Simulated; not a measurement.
The cost of calculations on SnH5SF

SnH5SF has 8 atoms, and is taken here as neutral and with spin multiplicity 1. A run at the CCSD(T)/def2-TZVPP level (193 basis functions) finished in 66 s, on 4 threads of an Arm Neoverse V2. Every run below took under five minutes.

Neighbour distances: Sn–S 2.76 Å, Sn–F 2.19 Å, Sn–H 1.70 to 1.71 Å, S–H 1.34 to 1.60 Å. The geometry comes from a search for a transition state. Single points, run with an electronic-structure code. Settings: core potential. Each one ran with 4 threads of an Arm Neoverse V2.

Method     Basis                       Energy (hartree)  Correlation energy (hartree)  HOMO–LUMO gap (eV)  Wall time  Notes
BLYP-D4    def2-TZVPP (193 functions)  −715.31502        –                             –                   1.6 s
PBE-D4     def2-TZVPP (193 functions)  −715.10729        –                             –                   1.6 s
B97M-V     def2-TZVPP (193 functions)  −715.24412        –                             –                   6.0 s
r²SCAN-D4  def2-TZVPP (193 functions)  −715.39057        –                             –                   3.2 s
B3LYP-D4   def2-TZVPP (193 functions)  −715.48267        –                             –                   2.1 s
PBE0-D4    def2-TZVPP (193 functions)  −715.14689        –                             6.12                2.2 s
ωB97M-V    def2-TZVPP (193 functions)  −715.25986        –                             –                   6.5 s
PBE-QIDH   def2-TZVPP (193 functions)  −714.84706        –                             –                   4.1 s      10 frozen orbitals
MP2        def2-QZVPP (359 functions)  −714.32551        −1.06519                      –                   12 s       10 frozen orbitals
RPA@PBE    def2-TZVPP (193 functions)  −714.45041        −1.26721                      –                   4.0 s      10 frozen orbitals
CCSD(T)    def2-TZVPP (193 functions)  −714.10534        −0.86381                      –                   66 s       10 frozen orbitals

With matching settings and hardware, PBE-QIDH/def2-TZVPP took about 2.6 times as long as PBE-D4/def2-TZVPP, RPA@PBE/def2-TZVPP about 2.6 times and CCSD(T)/def2-TZVPP about 42 times. No ratio to PBE-D4/def2-TZVPP is drawn for MP2/def2-QZVPP, since the runs differ in settings.

The CCSD(T)/def2-TZVPP run was launched with:
    dft run in.yaml --threads 4 --pin off --events-out ev --progress --plain --max-ram 9574MiB

Times are wall-clock times, each measured once on a shared host, where other jobs can slow it. The program was a development build of December 2026, and later builds may differ in speed. Unless noted, its times include a search for a lower state from other starts. The results hold for the settings shown, and need not be converged.
